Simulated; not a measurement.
# GaSbNHO at 3 levels of theory: results, times and hardware

GaSbNHO has 5 atoms, and is taken here as neutral and with spin multiplicity 1. A run at the CCSD(T)/def2-SVP level (91 basis functions) finished in 32 s, on 1 thread of an AMD EPYC (Zen 3).

Neighbour distances include: Ga–Sb 3.12 Å, Sb–O 1.93 Å, Sb–N 1.94 Å, Ga–O 1.98 Å. Single points, run with an electronic-structure code. Settings: core potential. Each run used 1 thread of an AMD EPYC (Zen 3).

| Method | Basis | Energy (hartree) | Correlation energy (hartree) | HOMO–LUMO gap (eV) | Dipole (D) | Wall time | Notes |
| --- | --- | --- | --- | --- | --- | --- | --- |
| PBE0 | def2-TZVPD (196 functions) | −2295.37557 | – | 2.97 | 3.64 | 27 s | also forces |
| MP2 | def2-TZVPP (174 functions) | −2293.47197 | −1.01079 | – | – | 22 s | 15 frozen orbitals |
| CCSD(T) | def2-SVP (91 functions) | −2292.73300 | −0.70965 | – | – | 32 s | 15 frozen orbitals |

No ratio to PBE0/def2-TZVPD is drawn for MP2/def2-TZVPP or CCSD(T)/def2-SVP, since the runs differ in settings.

The CCSD(T)/def2-SVP run was launched with `dft run input.yaml --threads 1 --pin off --max-ram 2610MiB --events-out events.jsonl --progress --plain --runs-dir runs`.

Each time is the wall time of a single run on a host shared with other jobs, which makes it rough. The program was a development build of December 2026, and later builds may differ in speed. Unless noted, its times include a search for a lower state from other starts. The results hold for the settings shown, and need not be converged.
